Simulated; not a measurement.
# What PBE and HSE06 cost for CuIn2Se3Br

The system is a periodic cell of composition CuIn2Se3Br. A run at the HSE06 level (7 atoms, 4×4×4 k mesh) took 11 min, on 4 threads of an Arm Neoverse V2.

Cell: 7 atoms, space group P1, edges of 5.778, 5.861 and 7.089 Å, angles of 114.1°, 112.6° and 91.4°, 28.24 Å³ per atom. Single points with forces and stress, computed with an electronic-structure code. Settings: no spin polarisation.
- PBE (plane waves to 420 eV with PAW; 6×6×4 mesh; also bands on a path and fields on a grid): 33 s on 4 threads of an Arm Neoverse V2; gap 0.62 eV, pressure 1.8 GPa, largest force 0.250 eV/Å
- r²SCAN (plane waves to 500 eV with PAW; 4×4×4 mesh): 49 s on 2 threads of an Arm Neoverse V1; gap 0.88 eV, pressure 0.0 GPa, largest force 0.002 eV/Å
- HSE06 (plane waves to 420 eV with PAW; 4×4×4 mesh; also bands on a path): 11 min on 4 threads of an Arm Neoverse V2; gap 1.57 eV, pressure 0.3 GPa, largest force 0.287 eV/Å
- PBE0 (plane waves to 420 eV with PAW; 4×4×4 mesh; also bands on a path): 11 min on 4 threads of an Arm Neoverse V2; gap 2.20 eV, pressure 0.1 GPa, largest force 0.303 eV/Å

No ratio to PBE is drawn for r²SCAN, HSE06 or PBE0, since the runs differ in hardware or settings.

Starting cell: 7 atoms, space group P1, edges of 5.870, 5.990 and 7.160 Å, angles of 114.1°, 112° and 92.3°, 29.63 Å³ per atom. Relaxation of cell and atoms, run with an electronic-structure code. Settings: plane waves to 500 eV with PAW; a 4×4×4 k mesh; no spin polarisation. r²SCAN took 2.8 min on 4 threads of an Arm Neoverse V2. Result: relaxed volume 28.24 Å³/atom, gap 0.88 eV.

The HSE06 run was launched with `dft run input.yaml --threads 4 --pin off --max-ram 5529MiB --backend cpu --events-out ev --progress --plain --runs-dir out`.

Each time is the wall time of a single run on a shared host, where other jobs can slow it. The program was a development build of December 2026, and later builds may differ in speed. Gaps are read on the k mesh, which can miss the band edges. The results hold for the settings shown, and need not be converged.
